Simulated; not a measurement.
# How long does CCSD(T) take for C7H5?

C7H5 has 12 atoms, and is taken here with a charge of +1 and with spin multiplicity 1. A run at the CCSD(T)/def2-TZVP level (247 basis functions) needed 7.9 min, on 4 threads of an Arm Neoverse V2, building on an earlier run.

Neighbour distances: C–C 1.38 to 1.52 Å, C–H 1.09 to 1.10 Å. Single points, run with an electronic-structure code. Each one ran with 4 threads of an Arm Neoverse V2.

| Method | Basis | Energy (hartree) | Correlation energy (hartree) | HOMO–LUMO gap (eV) | Wall time | Notes |
| --- | --- | --- | --- | --- | --- | --- |
| BLYP-D4 | def2-TZVP (247 functions) | −269.36608 | – | 2.54 | 2.4 s | no search from other starts; started from an earlier run |
| PBE-D4 | def2-TZVP (247 functions) | −269.11233 | – | 2.54 | 2.3 s | no search from other starts; started from an earlier run; also forces |
| r²SCAN-D4 | def2-TZVP (247 functions) | −269.28788 | – | 2.79 | 4.0 s | no search from other starts; started from an earlier run |
| B3LYP-D4 | def2-TZVP (247 functions) | −269.46408 | – | 4.00 | 2.8 s | no search from other starts; started from an earlier run |
| BHLYP-D4 | def2-TZVP (247 functions) | −269.28549 | – | 6.20 | 3.1 s | no search from other starts; started from an earlier run |
| PBE0-D4 | def2-TZVP (247 functions) | −269.12805 | – | 4.37 | 3.4 s | no search from other starts; started from an earlier run |
| PBE0-DH | cc-pVDZ (123 functions) | −269.02993 | – | – | 8.0 s | 7 frozen orbitals; also forces |
| RPA@PBE | def2-TZVP (247 functions) | −269.29676 | −1.66051 | – | 5.5 s | 7 frozen orbitals; no search from other starts; started from an earlier run |
| CCSD(T) | def2-TZVP (247 functions) | −268.83081 | −1.12985 | – | 7.9 min | 7 frozen orbitals; no search from other starts; started from an earlier run |

No ratio to PBE-D4/def2-TZVP is drawn for the higher levels, since the runs differ in settings.

The CCSD(T)/def2-TZVP run was launched with `dft run in.yaml --threads 4 --pin off --events-out ev --progress --plain --max-ram 4787MiB`.

Each time is the wall time of a single run on a shared host, where other jobs can slow it. The program was a development build of December 2026, and later builds may differ in speed. Unless noted, its times include a search for a lower state from other starts. The results hold for the settings shown, and need not be converged.
